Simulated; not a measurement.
# What PBE and CCSD(T) cost for C3H9ClHfS3

C3H9ClHfS3 has 17 atoms, and is taken here with a charge of +1 and with spin multiplicity 2. A run at the CCSD(T)/def2-TZVPP level (443 basis functions) took 5.6 min, on one NVIDIA H100 GPU and 4 threads of an AMD EPYC 7R13 (Zen 3).

Neighbour distances include: Hf–Cl 2.35 Å, Hf–S 2.40 to 2.42 Å, Hf–C 3.06 to 3.13 Å, C–S 1.83 Å. Single points, run with an electronic-structure code. Settings: unrestricted; core potential. Each one ran with one NVIDIA H100 GPU and 4 threads of an AMD EPYC 7R13 (Zen 3).

| Method | Basis | Energy (hartree) | Correlation energy (hartree) | Wall time | Notes |
| --- | --- | --- | --- | --- | --- |
| PBE-D4 | def2-TZVPP (443 functions) | −1821.72396 | – | 15 s |  |
| r²SCAN-D4 | def2-TZVPP (443 functions) | −1822.39672 | – | 20 s |  |
| B3LYP-D4 | def2-TZVPP (443 functions) | −1822.65962 | – | 25 s |  |
| PBE0-D4 | def2-TZVPP (443 functions) | −1821.82906 | – | 12 s |  |
| ωB97M-V | def2-TZVPP (443 functions) | −1822.28741 | – | 15 s |  |
| B2PLYP | def2-TZVPP (443 functions) | −1821.80690 | – | 14 s | 23 frozen orbitals |
| MP2 | def2-QZVPP (802 functions) | −1820.17697 | −1.68908 | 69 s | 23 frozen orbitals |
| CCSD(T) | def2-TZVPP (443 functions) | −1820.14862 | −1.71318 | 5.6 min | 23 frozen orbitals |

No ratio to PBE-D4/def2-TZVPP is drawn for the higher levels, because of different settings or searches for a lower state.

The CCSD(T)/def2-TZVPP run was launched with `dft run in.yaml --threads 4 --pin off --events-out ev --progress --plain --max-ram 66560MiB --backend cuda --devices 0, --max-vram 37GiB`.

Times are wall-clock times, each measured once on a shared host, where other jobs can slow it. Other jobs may have used the GPU too. The program was a development build of December 2026, and later builds may differ in speed. Unless noted, its times include a search for a lower state from other starts. Results belong to these settings; their convergence is not shown here.
